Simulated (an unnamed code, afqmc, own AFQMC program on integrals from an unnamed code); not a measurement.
CH6N2V at 9 levels of theory: results, times and hardware

CH6N2V has 10 atoms, and is taken here as neutral and with spin multiplicity 4, which need not be its ground state. A run at the CCSD(T)/def2-TZVPP level (241 basis functions) finished in 68 s in the unnamed code, on one NVIDIA H100 GPU and 1 thread of an AMD EPYC 7R13 (Zen 3).

Neighbour distances: V–N 1.83 to 1.84 Å, V–C 2.05 Å, N–H 1.02 Å, C–H 1.10 to 1.11 Å. Single points, run with the unnamed code. Settings: unrestricted. Hardware for each run: one NVIDIA H100 GPU and 1 thread of an AMD EPYC 7R13 (Zen 3).

Method   Basis                       Energy (hartree)  Correlation energy (hartree)  Wall time  Notes
PBE      def2-TZVP (174 functions)   −1094.81996       –                             8.5 s
r²SCAN   def2-TZVP (174 functions)   −1095.11827       –                             13 s
B3LYP    def2-TZVP (174 functions)   −1095.25106       –                             9.5 s
PBE0     def2-TZVP (174 functions)   −1094.83028       –                             9.0 s
ωB97M-V  def2-TZVP (174 functions)   −1095.07256       –                             16 s
B2PLYP   def2-TZVP (174 functions)   −1094.81690       –                             10 s       12 frozen orbitals
MP2      def2-QZVPP (444 functions)  −1093.94778       −0.75642                      35 s       12 frozen orbitals
CCSD(T)  def2-TZVPP (241 functions)  −1093.95903       −0.79300                      68 s       12 frozen orbitals

No ratio to PBE/def2-TZVP is drawn for the higher levels, because of different settings or searches for a lower state.

The geometry is the same as above. Single point, computed with afqmc (an in-house AFQMC program). Settings: def2-SVP (103 functions); unrestricted; 25 correlated electrons; integrals made beforehand. AFQMC/HF (phaseless, with the HF trial state; statistical error 1.70 millihartree), on one NVIDIA H100 GPU and 2 threads of an AMD EPYC 7R13 (Zen 3). Result: energy −1093.50614 hartree.

The CCSD(T)/def2-TZVPP run was launched with:
    dft run in.yaml --threads 1 --pin off --events-out ev --progress --plain --max-ram 24576MiB --backend cuda --devices 0, --max-vram 18GiB

Each time is the wall time of a single run on a shared host, where other jobs can slow it. Other jobs may have used the GPU too. The times of the unnamed code are those of a development build of December 2026. Unless noted, its times include a search for a lower state from other starts. The results hold for the settings shown, and need not be converged.
